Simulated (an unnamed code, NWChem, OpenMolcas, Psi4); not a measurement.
What PBE cost for C4H10S

C4H10S has 15 atoms, and is taken here with a charge of +1 and with spin multiplicity 2.

Neighbour distances: C–S 1.81 Å, C–C 1.52 Å, C–H 1.09 Å. Single points, run with Psi4 1.11. Settings: 6-31G* (94 functions); unrestricted.

Method      Energy (hartree)  Correlation energy (hartree)  Wall time  Hardware                                               Notes
PBE         −555.90601        –                             39 s       1 thread, AMD EPYC 9R45 (Zen 5)
r²SCAN      −556.17515        –                             1.7 min    1 thread, Intel Xeon 6975P-C (Granite Rapids)          also forces
HF          −554.52727        –                             4.5 s      1 thread, Intel Xeon 6975P-C (Granite Rapids)
B3LYP       −556.32950        –                             53 s       1 thread, Intel Xeon Platinum 8488C (Sapphire Rapids)
HSE06       −556.00346        –                             1.7 min    1 thread, Intel Xeon Platinum 8488C (Sapphire Rapids)
PBE0        −555.97357        –                             86 s       1 thread, Intel Xeon at 2.7 GHz                        also forces
DSD-PBEP86  −555.57922        –                             35 s       1 thread, AMD EPYC 9R45 (Zen 5)                        9 frozen orbitals; density fitting for correlation
MP2         −555.14750        −0.62023                      7.8 s      1 thread, Intel Xeon 6975P-C (Granite Rapids)          9 frozen orbitals
MP3         −555.20456        −0.67729                      12 s       1 thread, AMD EPYC 9R45 (Zen 5)                        9 frozen orbitals
CCSD        −555.21815        −0.69087                      58 s       1 thread, AMD EPYC 9R45 (Zen 5)                        9 frozen orbitals

With matching settings and hardware, CCSD took about 4.7 times as long as MP3. MP2 gives 90 % of the correlation energy of CCSD.

The geometry is the same as above. Single points, computed with OpenMolcas 26.06. Settings: 6-31G* (94 functions); unrestricted. Hardware for each run: 1 thread of an Arm Neoverse V2.

Method  Energy (hartree)
PBE     −555.90601
r²SCAN  −556.17511
HF      −554.52727
B3LYP   −556.32950

The geometry is the same as above. Single points, run with NWChem 7.3.0. Settings: 6-31G* (94 functions); unrestricted.

Method  Energy (hartree)  Correlation energy (hartree)  Hardware                                               Notes
M06-L   −556.27526        –                             1 thread, Intel Xeon Platinum 8488C (Sapphire Rapids)
HF      −554.52727        –                             1 thread, Intel Xeon 6975P-C (Granite Rapids)
B3LYP   −556.32950        –                             1 thread, Intel Xeon Platinum 8488C (Sapphire Rapids)
B2PLYP  −555.95058        –                             1 thread, Intel Xeon Platinum 8375C (Ice Lake)         9 frozen orbitals
MP2     −555.14750        −0.62023                      1 thread, Intel Xeon Platinum 8375C (Ice Lake)         9 frozen orbitals

The geometry is the same as above. Single points, computed with the unnamed code. Settings: 6-31G* (99 functions); unrestricted.

Method   Energy (hartree)  Correlation energy (hartree)  Hardware                         Notes
B3LYP    −556.33512        –                             1 thread, AMD EPYC 9R45 (Zen 5)
MP2      −555.15561        −0.62593                      1 thread, Arm Neoverse V2        9 frozen orbitals
CCSD(T)  −555.24625        −0.71657                      1 thread, Arm Neoverse V2        9 frozen orbitals

No ratio to B3LYP is drawn for MP2 or CCSD(T), since the runs differ in hardware and settings. MP2 gives 87 % of the correlation energy of CCSD(T).

The CCSD(T) run was launched with:
    dft run job.yaml --threads 1 --pin off --max-ram 3480MiB --events-out events.jsonl --progress --plain --runs-dir runs

Times are wall-clock times, each measured once on a shared host, where other jobs can slow it. The unnamed code was a development build of December 2026. Results belong to these settings; their convergence is not shown here.
